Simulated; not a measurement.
How long does CCSD(T) take for CHS2?

CHS2 (SMILES S=C[S-]) has 4 atoms, and is taken here with a charge of −1 and with spin multiplicity 1. A run at the CCSD(T)/def2-TZVPPD level (156 basis functions) finished in 9.0 s, on 2 threads of an Intel Xeon Platinum 8259CL (Cascade Lake). Every run below took under ten seconds.

Neighbour distances: C–S 1.67 Å, C–H 1.10 Å. Single points, computed with an electronic-structure code. Settings: def2-TZVPPD (156 functions). Each one ran with 2 threads of an Intel Xeon Platinum 8259CL (Cascade Lake).

Method     Energy (hartree)  Correlation energy (hartree)  HOMO–LUMO gap (eV)  Wall time  Notes
PBE-D4     −834.80407        –                             –                   2.1 s
r²SCAN-D4  −835.10926        –                             –                   3.3 s
B3LYP-D4   −835.22890        –                             –                   2.6 s
PBE0-D4    −834.86170        –                             4.36                2.2 s
ωB97M-V    −835.12550        –                             –                   6.0 s
CCSD(T)    −834.15211        −0.57636                      –                   9.0 s      11 frozen orbitals

On like hardware and at like settings, r²SCAN-D4 took about 1.6 times as long as PBE-D4, ωB97M-V about 2.9 times and CCSD(T) about 4.4 times.

The CCSD(T) run was launched with:
    dft run in.yaml --threads 2 --pin off --events-out ev --progress --plain --max-ram 4352MiB

Times are wall-clock times, each measured once on a host shared with other jobs, which makes it rough. The times of the program are those of a development build of December 2026. Unless noted, its times include a search for a lower state from other starts. The results hold for the settings shown, and need not be converged.
